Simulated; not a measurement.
# MgAl32N32 at 2 levels of theory: results, times and hardware

The system is a supercell of composition MgAl32N32 with a charge of −1 per cell. A run at the HSE06 level (65 atoms, 1×1×1 shifted k mesh) finished in 17 s, on one NVIDIA GB200 GPU and 8 threads of an Arm Neoverse V2.

Cell: 65 atoms, edges of 8.755 Å, angles of 90°, 10.33 Å³ per atom. Single point with forces, populations and analysis of states, run with an electronic-structure code. Settings: plane waves to 420 eV with PAW; a 1×1×1 shifted k mesh; spin-polarised; symmetry off. HSE06 took 17 s on one NVIDIA GB200 GPU and 8 threads of an Arm Neoverse V2. Result: gap 0.56 eV, largest force 0.170 eV/Å, net moment 1.00 μB.

At one k point in this cell, the results of HSE06 may be off.

Starting cell: 65 atoms, edges of 8.755 Å, angles of 90°, 10.33 Å³ per atom. Its atoms' positions may differ from those above. Relaxation of the atoms, run with an electronic-structure code. Further output: populations. Settings: plane waves to 420 eV with PAW; a 1×1×1 shifted k mesh; spin-polarised; symmetry off. PBEsol took 8.0 s on one NVIDIA GB200 GPU and 8 threads of an Arm Neoverse V2. Result: gap 0.18 eV, net moment 1.00 μB.

The HSE06 run was launched with `dft run in.yaml --threads 8 --pin off --max-ram 118750MiB --runs-dir r --events-out ev --progress --plain --backend cuda --devices 0, --max-vram 170GiB`.

Times are wall-clock times, each measured once on a shared host, where other jobs can slow it. Other jobs may have used the GPU too. The times of the program are those of a development build of December 2026. With spin, its times can include a search for a lower state. Gaps lie between the cell's highest filled and lowest empty level on the k mesh. The 1×1×1 mesh is coarse, and a denser one would cost more. Some runs may not have reached the lowest state. Results belong to these settings; their convergence is not shown here.
